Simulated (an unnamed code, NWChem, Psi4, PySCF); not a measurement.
# SOF2 at 21 levels of theory: results, times and hardware

SOF2 has 4 atoms, and is taken here with a charge of +1 and with spin multiplicity 2. A run at the CCSD(T)/aug-cc-pVDZ level (96 basis functions) needed 2.4 min in the unnamed code, on 1 thread of an Intel Xeon Platinum 8488C (Sapphire Rapids).

Neighbour distances: S–F 1.59 Å, S–O 1.42 Å. Single points, computed with the unnamed code. Settings: unrestricted.

| Method | Basis | Energy (hartree) | Correlation energy (hartree) | Wall time | Hardware | Notes |
| --- | --- | --- | --- | --- | --- | --- |
| PBE | aug-cc-pVDZ (96 functions) | −672.23311 | – | 7.2 s | 1 thread, Intel Xeon Platinum 8488C (Sapphire Rapids) |  |
| revPBE | aug-cc-pVDZ (96 functions) | −672.49948 | – | 11 s | 1 thread, Intel Xeon Platinum 8488C (Sapphire Rapids) |  |
| r²SCAN | aug-cc-pVDZ (96 functions) | −672.50779 | – | 18 s | 1 thread, Intel Xeon Platinum 8488C (Sapphire Rapids) |  |
| HF | aug-cc-pVDZ (96 functions) | −670.81774 | – | 8.7 s | 1 thread, Intel Xeon Platinum 8488C (Sapphire Rapids) |  |
| B3LYP | aug-cc-pVDZ (96 functions) | −672.64953 | – | 11 s | 1 thread, Intel Xeon Platinum 8488C (Sapphire Rapids) |  |
| HSE06 | aug-cc-pVDZ (96 functions) | −672.22135 | – | 15 s | 1 thread, Intel Xeon Platinum 8488C (Sapphire Rapids) |  |
| ωB97M-V | aug-cc-pVDZ (96 functions) | −672.55926 | – | 66 s | 1 thread, Intel Xeon Platinum 8488C (Sapphire Rapids) |  |
| B2PLYP | aug-cc-pVDZ (96 functions) | −672.31413 | – | 20 s | 1 thread, Intel Xeon Platinum 8488C (Sapphire Rapids) | 8 frozen orbitals |
| MP2 | aug-cc-pVDZ (96 functions) | −671.52434 | −0.70660 | 7.2 s | 1 thread, Intel Xeon Platinum 8488C (Sapphire Rapids) | 8 frozen orbitals |
| RPA@PBE | aug-cc-pVDZ (96 functions) | −671.84952 | −1.11669 | 14 s | 1 thread, Intel Xeon Platinum 8488C (Sapphire Rapids) | 8 frozen orbitals |
| CCSD(T) | aug-cc-pVDZ (96 functions) | −671.57689 | −0.75915 | 2.4 min | 1 thread, Intel Xeon Platinum 8488C (Sapphire Rapids) | 8 frozen orbitals |
| CCSDT | STO-3G (24 functions) | −662.77471 | −0.14326 | 2.9 s | 1 thread, Arm Neoverse V1 | 8 frozen orbitals |
| CCSDT(Q) | STO-3G (24 functions) | −662.77520 | −0.14375 | 4.2 s | 1 thread, Arm Neoverse V1 | 8 frozen orbitals |
| full CI | STO-3G (24 functions) | −662.77506 | – | 9.9 s | 1 thread, Arm Neoverse V1 | 8 frozen orbitals |

No ratio to PBE/aug-cc-pVDZ is drawn for the higher levels, because of different hardware or settings or searches for a lower state. MP2/aug-cc-pVDZ gives 93 % of the correlation energy of CCSD(T)/aug-cc-pVDZ.

The geometry is the same as above. Single points, run with Psi4 1.11. Settings: aug-cc-pVDZ (96 functions); unrestricted.

| Method | Energy (hartree) | Correlation energy (hartree) | Hardware | Notes |
| --- | --- | --- | --- | --- |
| PBE | −672.23311 | – | 1 thread, Intel Xeon Platinum 8488C (Sapphire Rapids) |  |
| r²SCAN | −672.50782 | – | 1 thread, Intel Xeon Platinum 8375C (Ice Lake) | also forces |
| HF | −670.81774 | – | 1 thread, Intel Xeon Platinum 8259CL (Cascade Lake) | also forces |
| ωB97M-V | −672.55926 | – | 1 thread, Intel Xeon Platinum 8488C (Sapphire Rapids) |  |
| DSD-PBEP86 | −671.89265 | – | 1 thread, Intel Xeon Platinum 8259CL (Cascade Lake) | 8 frozen orbitals; density fitting for correlation |
| MP2 | −671.52434 | −0.70660 | 1 thread, Intel Xeon Platinum 8259CL (Cascade Lake) | 8 frozen orbitals |
| MP3 | −671.52924 | −0.71151 | 1 thread, Intel Xeon Platinum 8259CL (Cascade Lake) | 8 frozen orbitals |
| CCSD | −671.55111 | −0.73337 | 1 thread, Intel Xeon Platinum 8581C (Emerald Rapids) | 8 frozen orbitals |

MP2 gives 96 % of the correlation energy of CCSD. The T1 diagnostic reaches 0.059, so coupled cluster is less dependable here than usual.

The geometry is the same as above. Single points, run with PySCF 2.14.0. Settings: STO-3G (24 functions); unrestricted.

| Method | Energy (hartree) | Correlation energy (hartree) | Hardware | Notes |
| --- | --- | --- | --- | --- |
| PBE | −663.82734 | – | 1 thread, Arm Neoverse V2 |  |
| r²SCAN | −664.18015 | – | 1 thread, Arm Neoverse V2 |  |
| HF | −662.63146 | – | 1 thread, Arm Neoverse V1 |  |
| PBE0 | −663.89890 | – | 1 thread, Arm Neoverse V2 |  |
| B2PLYP | −663.78617 | – | 1 thread, Arm Neoverse V2 | 8 frozen orbitals |
| MP2 | −662.72817 | −0.09671 | 1 thread, Arm Neoverse V2 | 8 frozen orbitals |
| CISD | −662.75866 | −0.12720 | 1 thread, Arm Neoverse V2 | 8 frozen orbitals |
| CCSD(T) | −662.77200 | −0.14055 | 1 thread, Arm Neoverse V2 | 8 frozen orbitals |
| CCSDT | −662.77471 | −0.14326 | 1 thread, Arm Neoverse V2 | 8 frozen orbitals |

CCSDT lies 2.71 millihartree below CCSD(T).

The geometry is the same as above. Single points, computed with NWChem 7.3.0. Settings: aug-cc-pVDZ (96 functions); unrestricted.

| Method | Energy (hartree) | Correlation energy (hartree) | Hardware | Notes |
| --- | --- | --- | --- | --- |
| PBE | −672.23311 | – | 1 thread, AMD EPYC 7R43 (Zen 3) |  |
| TPSS | −672.70103 | – | 1 thread, AMD EPYC 7R43 (Zen 3) |  |
| HF | −670.81774 | – | 1 thread, Intel Xeon Platinum 8488C (Sapphire Rapids) |  |
| ωB97X | −672.56733 | – | 1 thread, Intel Xeon Platinum 8259CL (Cascade Lake) |  |
| B2PLYP | −672.31413 | – | 1 thread, Intel Xeon Platinum 8259CL (Cascade Lake) | 8 frozen orbitals |
| MP2 | −671.52434 | −0.70660 | 1 thread, Intel Xeon Platinum 8259CL (Cascade Lake) | 8 frozen orbitals |

With matching settings and hardware, TPSS took about as long as PBE. No ratio to PBE is drawn for ωB97X, B2PLYP or MP2, since the runs differ in hardware or settings.

The CCSD(T)/aug-cc-pVDZ run was launched with `dft run job.yaml --threads 1 --pin off --max-ram 3480MiB --events-out events.jsonl --progress --plain --runs-dir runs`.

Times are wall-clock times, each measured once on a host shared with other jobs, which makes it rough. The times of the unnamed code are those of a development build of December 2026. Unless noted, its times include a search for a lower state from other starts. The results hold for the settings shown, and need not be converged.
